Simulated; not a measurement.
# How long does HSE06 take for Hf3Si5O16?

The system is a supercell of composition Hf3Si5O16 with a charge of +1 per cell. A run at the HSE06 level (24 atoms, 1×1×1 shifted k mesh) needed 29 s, on 8 threads of an Intel Xeon 6975P-C (Granite Rapids), building on an earlier run.

Cell: 24 atoms, edges of 6.647, 6.647 and 6.015 Å, angles of 90°, 11.07 Å³ per atom. Single points with forces, run with an electronic-structure code. Settings: a 1×1×1 shifted k mesh; spin-polarised; total moment held. Each run used 8 threads of an Intel Xeon 6975P-C (Granite Rapids).
- PBE (plane waves to 550 eV with PAW (an earlier set)): 3.1 s; gap 0.21 eV, largest force 0.022 eV/Å, net moment 1.00 μB
- r²SCAN (plane waves to 500 eV with PAW (an earlier set)): 5.4 s; gap 0.28 eV, largest force 0.469 eV/Å, net moment 1.00 μB
- HSE06 (plane waves to 420 eV with PAW (an earlier set); started from an earlier run; also populations, field gradients and analysis of states): 29 s; gap 1.05 eV, largest force 1.425 eV/Å, net moment 1.00 μB

No ratio to PBE is drawn for r²SCAN or HSE06, since the runs differ in settings. At one k point in this cell, the results of HSE06 may be off.

The HSE06 run was launched with `dft run input.yaml --threads 8 --pin off --max-ram 18841MiB --backend cpu --events-out ev --progress --plain --runs-dir out`.

Times are wall-clock times, each measured once on a shared host, where other jobs can slow it. The program was a development build of December 2026, and later builds may differ in speed. With spin, its times can include a search for a lower state. Gaps lie between the cell's highest filled and lowest empty level on the k mesh. The 1×1×1 mesh is coarse, and a denser one would cost more. Results belong to these settings; their convergence is not shown here.
